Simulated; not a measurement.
# The cost of calculations on C10H22

C10H22 has 32 atoms, and is taken here with a charge of −1 and with spin multiplicity 2. A run at the PBE0-D4/def2-TZVP level (442 basis functions) took 94 s, on 4 threads of an Intel Xeon Platinum 8175M (Skylake). Every run below took under five minutes.

Neighbour distances: C–C 1.53 to 1.56 Å, C–H 1.11 Å. Single points, computed with an electronic-structure code. Settings: def2-TZVP (442 functions); unrestricted; no search from other starts. Each one ran with 4 threads of an Intel Xeon Platinum 8175M (Skylake).

| Method | Energy (hartree) | Wall time | Notes |
| --- | --- | --- | --- |
| PBE-D4 | −393.85140 | 27 s | started from an earlier run |
| revPBE-D4 | −394.35441 | 28 s | started from an earlier run |
| PBE0-D4 | −393.91574 | 94 s |  |

No ratio to PBE-D4 is drawn for PBE0-D4, since the runs differ in settings. The highest filled level lies above zero in at least one run, where the extra charge is then held only by the finite basis.

The PBE0-D4 run was launched with `dft run in.yaml --threads 4 --pin off --events-out ev --progress --plain --max-ram 6963MiB`.

Each time is the wall time of a single run on a shared host, where other jobs can slow it. The times of the program are those of a development build of December 2026. Results belong to these settings; their convergence is not shown here.
